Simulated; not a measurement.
# InHBrCl2F at 2 levels of theory: results, times and hardware

InHBrCl2F has 6 atoms, and is taken here as neutral and with spin multiplicity 1. A geometry optimisation at the PBE0/def2-SVP level (113 basis functions) finished in 54 s, on 2 threads of an AMD EPYC 9R14 (Zen 4).

Neighbour distances at the start: In–Cl 2.31 Å, In–F 1.98 Å, Br–H 1.48 Å. No bond of normal length joins InCl2F and HBr, which come within 2.17 Å. Geometry optimisation, run with an electronic-structure code. Settings: def2-SVP (113 functions); core potential. PBE0 took 54 s on 2 threads of an AMD EPYC 9R14 (Zen 4). Result: energy −3783.92547 hartree, dipole 2.01 D.

Neighbour distances at the start: In–Cl 2.33 Å, In–F 1.98 Å, Br–H 1.48 Å. No bond of normal length joins InCl2F and HBr, which come within 2.17 Å. Geometry optimisation, computed with an electronic-structure code. Settings: def2-SVP (113 functions); core potential. B3LYP-D4 took 74 s on 2 threads of an AMD EPYC 7B13 (Zen 3). Result: energy −3784.74614 hartree, dipole 1.95 D.

The PBE0 run was launched with `dft run input.yaml --threads 2 --pin off --max-ram 3072MiB --backend cpu --events-out ev --progress --plain --runs-dir out`.

Times are wall-clock times, each measured once on a shared host, where other jobs can slow it. The times of the program are those of a development build of December 2026. Unless noted, its times include a search for a lower state from other starts. The results hold for the settings shown, and need not be converged.
